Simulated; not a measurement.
# GeHTeOCl at 4 levels of theory: results, times and hardware

GeHTeOCl (SMILES [OH][Ge]#[Te]Cl) has 5 atoms, and is taken here as neutral and with spin multiplicity 1. A run at the CCSD(T)/def2-SVP level (95 basis functions) took 28 s, on 1 thread of an Intel Xeon at 2.5 GHz (Skylake/Cascade Lake). Every run below took under a minute.

Neighbour distances: Ge–Te 2.65 Å, Te–Cl 2.40 Å, Ge–O 1.76 Å, O–H 0.98 Å. Single points, computed with an electronic-structure code. Settings: core potential. Each run used 1 thread of an Intel Xeon at 2.5 GHz (Skylake/Cascade Lake).

| Method | Basis | Energy (hartree) | Correlation energy (hartree) | HOMO–LUMO gap (eV) | Dipole (D) | Wall time | Notes |
| --- | --- | --- | --- | --- | --- | --- | --- |
| PBE0 | def2-TZVPD (208 functions) | −2880.69650 | – | 3.87 | 2.09 | 38 s | also forces |
| MP2 | def2-TZVPP (185 functions) | −2878.54470 | −1.11797 | – | – | 22 s | 19 frozen orbitals |
| CCSD(T) | def2-SVP (95 functions) | −2877.57741 | −0.68630 | – | – | 28 s | 19 frozen orbitals |

No ratio to PBE0/def2-TZVPD is drawn for MP2/def2-TZVPP or CCSD(T)/def2-SVP, since the runs differ in settings.

Another geometry was used too. Neighbour distances: Ge–Te 2.64 Å, Te–Cl 2.36 Å, Ge–O 1.74 Å, O–H 0.96 Å. Single point, run with an electronic-structure code. Settings: def2-SVP (95 functions); no search from other starts; core potential. r²SCAN-D4 took 5.4 s on 1 thread of an Intel Xeon at 2.5 GHz (Skylake/Cascade Lake). Result: energy −2880.68031 hartree.

The CCSD(T)/def2-SVP run was launched with `dft run input.yaml --threads 1 --pin off --max-ram 2610MiB --events-out events.jsonl --progress --plain --runs-dir runs`.

Times are wall-clock times, each measured once on a shared host, where other jobs can slow it. The program was a development build of December 2026, and later builds may differ in speed. Unless noted, its times include a search for a lower state from other starts. Results belong to these settings; their convergence is not shown here.
